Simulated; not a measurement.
# How long does CCSD(T) take for TaO?

TaO has 2 atoms, and is taken here as neutral and with spin multiplicity 4, which need not be its ground state. A run at the CCSD(T)/def2-QZVPP level (138 basis functions) finished in 23 s, on one NVIDIA H100 GPU and 2 threads of an AMD EPYC 7R13 (Zen 3).

Neighbour distances: Ta–O 1.70 Å. Single points, computed with an electronic-structure code. Settings: unrestricted; core potential.

| Method | Basis | Energy (hartree) | Correlation energy (hartree) | Wall time | Hardware | Notes |
| --- | --- | --- | --- | --- | --- | --- |
| PBE | def2-SVP (46 functions) | −132.07799 | – | 1.8 s | 1 thread, AMD EPYC 9R45 (Zen 5) |  |
| r²SCAN | def2-SVP (46 functions) | −132.11029 | – | 6.5 s | 1 thread, AMD EPYC 9R45 (Zen 5) |  |
| HF | def2-SVP (46 functions) | −131.14884 | – | 0.51 s | 1 thread, AMD EPYC 9R45 (Zen 5) |  |
| B3LYP | def2-SVP (46 functions) | −132.13071 | – | 0.93 s | 1 thread, AMD EPYC 9R45 (Zen 5) |  |
| PBE0 | def2-SVP (46 functions) | −132.02188 | – | 0.87 s | 1 thread, AMD EPYC 9R45 (Zen 5) |  |
| ωB97M-V | def2-SVP (46 functions) | −131.99484 | – | 4.6 s | 1 thread, AMD EPYC 9R45 (Zen 5) |  |
| B2PLYP | def2-SVP (46 functions) | −131.86393 | – | 2.5 s | 1 thread, AMD EPYC 9R45 (Zen 5) | 5 frozen orbitals |
| MP2 | def2-SVP (46 functions) | −131.43936 | −0.29051 | 0.75 s | 1 thread, AMD EPYC 9R45 (Zen 5) | 5 frozen orbitals |
| RPA@PBE | def2-SVP (46 functions) | −131.55892 | −0.44276 | 3.0 s | 1 thread, AMD EPYC 9R45 (Zen 5) | 5 frozen orbitals |
| CCSD(T) | def2-SVP (46 functions) | −131.44389 | −0.29505 | 3.0 s | 1 thread, AMD EPYC 9R45 (Zen 5) | 5 frozen orbitals |
| CCSD(T) | def2-QZVPP (138 functions) | −131.64848 | −0.38362 | 23 s | 1 × NVIDIA H100 + 2 threads, AMD EPYC 7R13 (Zen 3) | 5 frozen orbitals |
| CCSDT(Q) | def2-SVP (46 functions) | −131.44569 | −0.29684 | 18 s | 1 thread, AMD EPYC 9R45 (Zen 5) | 5 frozen orbitals |

No ratio to PBE/def2-SVP is drawn for the higher levels, because of different hardware or settings or searches for a lower state. CCSDT(Q)/def2-SVP lies 1.80 millihartree below CCSD(T)/def2-SVP.

The CCSD(T)/def2-QZVPP run was launched with `dft run in.yaml --threads 2 --pin off --events-out ev --progress --plain --max-ram 24576MiB --backend cuda --devices 0, --max-vram 18GiB`.

Times are wall-clock times, each measured once on a host shared with other jobs, which makes it rough. Other jobs may have used the GPU too. The program was a development build of December 2026, and later builds may differ in speed. Unless noted, its times include a search for a lower state from other starts. The results hold for the settings shown, and need not be converged.
